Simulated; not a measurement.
# Timings for CuSiPH4: HF and r²SCAN

CuSiPH4 has 7 atoms, and is taken here as neutral and with spin multiplicity 1. A run at the r²SCAN-D4/def2-SVP level (87 basis functions) finished in 11 s, on 1 thread of an AMD EPYC (Zen 3).

Neighbour distances include: Cu–P 2.26 Å, Si–P 2.24 Å, Cu–H 1.50 Å, P–H 1.38 Å. Single points, run with an electronic-structure code. Hardware for each run: 1 thread of an AMD EPYC (Zen 3).

| Method | Basis | Energy (hartree) | Wall time | Notes |
| --- | --- | --- | --- | --- |
| r²SCAN-D4 | def2-SVP (87 functions) | −2273.19267 | 11 s | no search from other starts |
| HF | STO-3G (40 functions) | −2245.01809 | 15 s |  |

No ratio is drawn from the two times, since the runs differ in settings. A busy host probably lengthened the run of HF/STO-3G.

The r²SCAN-D4/def2-SVP run was launched with `dft run input.yaml --threads 1 --pin off --max-ram 2610MiB --events-out events.jsonl --progress --plain --runs-dir runs`.

Each time is the wall time of a single run on a host shared with other jobs, which makes it rough. The program was a development build of December 2026, and later builds may differ in speed. Unless noted, its times include a search for a lower state from other starts. Results belong to these settings; their convergence is not shown here.
